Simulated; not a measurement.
# The cost of calculations on CH5AlSb

CH5AlSb has 8 atoms, and is taken here as neutral and with spin multiplicity 2. A run at the r²SCAN-D4/def2-SVP level (83 basis functions) finished in 2.5 s, on 2 threads of an Arm Neoverse V2.

Neighbour distances include: Al–Sb 3.05 Å, C–Sb 2.06 Å, Al–C 2.14 Å, Al–H 1.56 to 1.63 Å. Single points, run with an electronic-structure code. Settings: unrestricted. Each one ran with 2 threads of an Arm Neoverse V2.

| Method | Basis | Energy (hartree) | Wall time | Notes |
| --- | --- | --- | --- | --- |
| r²SCAN-D4 | def2-SVP (83 functions) | −523.64408 | 2.5 s | no search from other starts; core potential |
| HF | STO-3G (46 functions) | −6530.59373 | 1.1 s |  |

No ratio is drawn from the two times, since the runs differ in settings. ⟨S²⟩ of the unrestricted determinant reaches 1.31, against 0.75 for a pure spin state.

The r²SCAN-D4/def2-SVP run was launched with `dft run input.yaml --threads 2 --pin off --max-ram 4350MiB --events-out events.jsonl --progress --plain --runs-dir runs`.

Each time is the wall time of a single run on a host shared with other jobs, which makes it rough. The times of the program are those of a development build of December 2026. Unless noted, its times include a search for a lower state from other starts. The results hold for the settings shown, and need not be converged.
